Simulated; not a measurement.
# Ga4Bi3Sb: results and run times by method

The system is a crystal of composition Ga4Bi3Sb. A run at the r²SCAN level (8 atoms, 6×4×4 k mesh) finished in 35 s, on 2 threads of an Arm Neoverse V2. Every run below took under a minute.

Cell: 8 atoms, space group Amm2, edges of 4.460, 7.706 and 7.706 Å, angles of 70.7°, 90° and 90°, 31.24 Å³ per atom. Single points with forces and stress, computed with an electronic-structure code. Settings: a 6×4×4 k mesh; no spin polarisation. Each one ran with 2 threads of an Arm Neoverse V2.

| Method | Basis | Gap (eV) | Pressure (GPa) | Largest force (eV/Å) | Wall time | Notes |
| --- | --- | --- | --- | --- | --- | --- |
| PBE | PAW, 420 eV | none | 1.8 | 0.039 | 25 s | also bands on a path |
| r²SCAN | PAW, 500 eV | none | 0.0 | 0.002 | 35 s |  |

No ratio is drawn from the two times, since the runs differ in settings.

The r²SCAN run was launched with `dft run input.yaml --threads 2 --pin off --max-ram 3686MiB --backend cpu --events-out ev --progress --plain --runs-dir out`.

Times are wall-clock times, each measured once on a shared host, where other jobs can slow it. The program was a development build of December 2026, and later builds may differ in speed. Results belong to these settings; their convergence is not shown here.
